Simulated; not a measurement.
# The cost of calculations on C6H12N

C6H12N (SMILES C1C[NH+](C2CC2)C1) has 19 atoms, and is taken here with a charge of +1 and with spin multiplicity 1. A run at the r²SCAN-D4/def2-SVP level (158 basis functions) took 2.1 s, on 4 threads of an Arm Neoverse V1. Every run below took under ten seconds.

Neighbour distances: C–N 1.46 to 1.50 Å, C–C 1.50 to 1.53 Å, N–H 1.02 Å, C–H 1.08 to 1.09 Å. Single points, run with an electronic-structure code. Each one ran with 4 threads of an Arm Neoverse V1.
- r²SCAN-D4 (def2-SVP, 158 functions; no search from other starts): 2.1 s; energy −289.92457 hartree
- HF (STO-3G, 47 functions): 0.22 s; energy −284.98237 hartree

No ratio is drawn from the two times, since the runs differ in settings.

The r²SCAN-D4/def2-SVP run was launched with `dft run input.yaml --threads 4 --pin off --max-ram 7830MiB --events-out events.jsonl --progress --plain --runs-dir runs`.

Each time is the wall time of a single run on a shared host, where other jobs can slow it. The program was a development build of December 2026, and later builds may differ in speed. Unless noted, its times include a search for a lower state from other starts. The results hold for the settings shown, and need not be converged.
